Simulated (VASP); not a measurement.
# The cost of calculations on Re

The system is a crystal of composition Re. A relaxation of cell and atoms at the r²SCAN level (2 atoms, 8×8×8 k mesh) finished in 9.5 min in VASP, with 1 MPI rank on an Intel Xeon. Every run below took under ten minutes.

Starting cell: 2 atoms, space group I4_1/amd, edges of 3.648 Å, angles of 97.4°, 97.4° and 137.8°, 15.20 Å³ per atom. Relaxations of cell and atoms, computed with VASP 6.6.1. Settings: an 8×8×8 k mesh; no spin polarisation.
- PBE (plane waves to 600 eV with PAW (Re)): 2.9 min with 1 MPI rank on an Intel Xeon Platinum 8259CL (Cascade Lake); relaxed volume 16.44 Å³/atom, no gap
- PBEsol (plane waves to 600 eV with PAW (Re)): 7.2 min with 1 MPI rank on an Intel Xeon Platinum 8259CL (Cascade Lake); relaxed volume 15.98 Å³/atom, no gap
- r²SCAN (plane waves to 660 eV with PAW (Re)): 9.5 min with 1 MPI rank on an Intel Xeon; relaxed volume 16.16 Å³/atom, no gap

No ratio to PBE is drawn for r²SCAN, since the runs differ in hardware and settings. The time of r²SCAN includes a first relaxation with PBE, which took 2.1 min.

Each step of the r²SCAN run was launched with `mpirun -np 1 vasp_std > vasp.out`.

Times are wall-clock times, each measured once on a host shared with other jobs, which makes it rough. The results hold for the settings shown, and need not be converged.
